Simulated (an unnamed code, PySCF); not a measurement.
Timings for Si4H7F: B3LYP and PBE0

Si4H7F (SMILES F[SiH]1[SiH2][SiH2][SiH2]1) has 12 atoms, and is taken here as neutral and with spin multiplicity 1. An NMR calculation at the PBE0/pcSseg-1 level (148 basis functions) needed 26 s in PySCF, on 1 thread of an Intel Xeon at 2.5 GHz.

Neighbour distances at the start: Si–Si 2.37 to 2.38 Å, Si–F 1.65 Å, Si–H 1.51 Å. Geometry optimisation, computed with the unnamed code. Settings: def2-SVP (121 functions); B3LYP-D4. Result: energy −1261.71574 hartree, dipole 1.26 D.

Another geometry was used too. Neighbour distances: Si–Si 2.34 to 2.45 Å, Si–F 1.61 Å, Si–H 1.46 to 1.59 Å. The geometry need not be a minimum. NMR calculation, computed with PySCF 2.14.0 (with in-house routines). Settings: pcSseg-1 (148 functions); density fitting. PBE0 took 26 s on 1 thread of an Intel Xeon at 2.5 GHz. Result: mean H shielding 26.37 ppm, HOMO–LUMO gap 5.45 eV.

The B3LYP-D4/def2-SVP run was launched with:
    dft run input.yaml --threads 1 --pin off --max-ram 2560MiB --backend cpu --events-out ev --progress --plain --runs-dir out

Times are wall-clock times, each measured once on a host shared with other jobs, which makes it rough. The results hold for the settings shown, and need not be converged.
